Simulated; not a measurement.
# How long does CCSD(T) take for CH4SeSi?

CH4SeSi has 7 atoms, and is taken here as neutral and with spin multiplicity 1. A run at the CCSD(T)/def2-TZVPP level (177 basis functions) finished in 53 s, on 2 threads of an Arm Neoverse V2. Every run below took under a minute.

Neighbour distances include: C–Se 1.89 Å, Si–C 1.71 Å, Se–H 1.47 Å, Si–H 1.48 Å. Single points, run with an electronic-structure code. Settings: def2-TZVPP (177 functions). Each run used 2 threads of an Arm Neoverse V2.
- PBE-D4: 1.9 s; energy −2730.95441 hartree
- r²SCAN-D4: 4.6 s; energy −2731.45165 hartree
- B3LYP-D4: 3.0 s; energy −2731.58528 hartree
- PBE0-D4: 2.8 s; energy −2731.06081 hartree, HOMO–LUMO gap 4.49 eV
- ωB97M-V: 9.5 s; energy −2731.32999 hartree
- CCSD(T) (15 frozen orbitals): 53 s; energy −2729.54495 hartree, correlation energy −0.62088 hartree

At the same numerical settings on the same kind of machine, r²SCAN-D4 took about 2.5 times as long as PBE-D4, ωB97M-V about 5.1 times and CCSD(T) about 28 times.

The CCSD(T) run was launched with `dft run in.yaml --threads 2 --pin off --events-out ev --progress --plain --max-ram 4352MiB`.

Times are wall-clock times, each measured once on a host shared with other jobs, which makes it rough. The program was a development build of December 2026, and later builds may differ in speed. Unless noted, its times include a search for a lower state from other starts. Results belong to these settings; their convergence is not shown here.
